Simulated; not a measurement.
# The cost of calculations on C2H7GeNOSi

C2H7GeNOSi (SMILES C[O][GeH]([SiH3])[C]#N) has 13 atoms, and is taken here as neutral and with spin multiplicity 1. A run at the CCSD(T)/def2-SVP level (141 basis functions) finished in 47 s, on 2 threads of an Intel Xeon at 2.7 GHz. Every run below took under a minute.

Neighbour distances include: Ge–Si 2.38 Å, Ge–O 1.77 Å, Ge–C 1.94 Å, C–O 1.41 Å. Single points, computed with an electronic-structure code. Each one ran with 2 threads of an Intel Xeon at 2.7 GHz.

| Method | Basis | Energy (hartree) | Correlation energy (hartree) | Wall time | Notes |
| --- | --- | --- | --- | --- | --- |
| MP2 | def2-TZVPP (312 functions) | −2574.65263 | −1.12578 | 18 s | 18 frozen orbitals |
| CCSD(T) | def2-SVP (141 functions) | −2573.91904 | −1.01003 | 47 s | 18 frozen orbitals |

No ratio is drawn from the two times, since the runs differ in settings.

Another geometry was used too. Neighbour distances include: Ge–Si 2.37 Å, Ge–O 1.77 Å, Ge–C 1.95 Å, C–O 1.41 Å. Single point, computed with an electronic-structure code. Settings: def2-SVP (141 functions); no search from other starts. r²SCAN-D4 took 2.4 s on 2 threads of an Intel Xeon at 2.7 GHz. Result: energy −2576.21632 hartree, HOMO–LUMO gap 5.05 eV.

The CCSD(T)/def2-SVP run was launched with `dft run input.yaml --threads 2 --pin off --max-ram 5220MiB --events-out events.jsonl --progress --plain --runs-dir runs`.

Times are wall-clock times, each measured once on a shared host, where other jobs can slow it. The program was a development build of December 2026, and later builds may differ in speed. Unless noted, its times include a search for a lower state from other starts. Results belong to these settings; their convergence is not shown here.
